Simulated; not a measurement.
# The cost of calculations on CH5BO

CH5BO has 8 atoms, and is taken here as neutral and with spin multiplicity 1. A run at the CCSD(T)/def2-TZVPP level (163 basis functions) finished in 8.5 s, on 2 threads of an Intel Xeon 6975P-C (Granite Rapids). Every run below took under ten seconds.

Neighbour distances: B–C 1.38 Å, O–H 0.96 to 0.97 Å, C–H 1.09 Å, B–H 1.17 Å. No bond of normal length joins CH3B and H2O, which come within 2.32 Å. Single points, computed with an electronic-structure code. Settings: def2-TZVPP (163 functions). Each run used 2 threads of an Intel Xeon 6975P-C (Granite Rapids).

| Method | Energy (hartree) | Correlation energy (hartree) | HOMO–LUMO gap (eV) | Wall time | Notes |
| --- | --- | --- | --- | --- | --- |
| PBE-D4 | −140.99117 | – | – | 0.65 s |  |
| r²SCAN-D4 | −141.08880 | – | – | 1.1 s |  |
| B3LYP-D4 | −141.19327 | – | – | 0.90 s |  |
| PBE0-D4 | −141.00270 | – | 5.42 | 0.85 s |  |
| ωB97M-V | −141.10639 | – | – | 2.3 s |  |
| CCSD(T) | −140.88591 | −0.57307 | – | 8.5 s | 3 frozen orbitals |

With matching settings and hardware, ωB97M-V took about 2.2 times as long as r²SCAN-D4, and CCSD(T) about 8.1 times. No ratio to r²SCAN-D4 is drawn for B3LYP-D4 or PBE0-D4, because of a very short run.

The CCSD(T) run was launched with `dft run in.yaml --threads 2 --pin off --events-out ev --progress --plain --max-ram 4352MiB`.

Times are wall-clock times, each measured once on a shared host, where other jobs can slow it. The program was a development build of December 2026, and later builds may differ in speed. Unless noted, its times include a search for a lower state from other starts. The results hold for the settings shown, and need not be converged.
